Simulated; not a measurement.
# The cost of calculations on K2H3

K2H3 has 5 atoms, and is taken here with a charge of +1 and with spin multiplicity 3, which need not be its ground state. A run at the PBE0-D4/def2-TZVP level (84 basis functions) finished in 7.5 s, on 4 threads of an Intel Xeon at 2.5 GHz. Every run below took under ten seconds.

Neighbour distances: K–K 3.88 Å, K–H 2.44 to 2.89 Å, H–H 0.76 Å. Single points, computed with an electronic-structure code. Settings: def2-TZVP (84 functions); unrestricted; no search from other starts. Each run used 4 threads of an Intel Xeon at 2.5 GHz.

| Method | Energy (hartree) | Wall time | Notes |
| --- | --- | --- | --- |
| PBE-D4 | −1200.88710 | 3.2 s | started from an earlier run |
| r²SCAN-D4 | −1201.25698 | 7.0 s | started from an earlier run |
| PBE0-D4 | −1200.98759 | 7.5 s |  |

No ratio to PBE-D4 is drawn for r²SCAN-D4 or PBE0-D4, because of different settings or a start from an earlier run.

The PBE0-D4 run was launched with `dft run in.yaml --threads 4 --pin off --events-out ev --progress --plain --max-ram 3916MiB`.

Each time is the wall time of a single run on a shared host, where other jobs can slow it. The times of the program are those of a development build of December 2026. The results hold for the settings shown, and need not be converged.
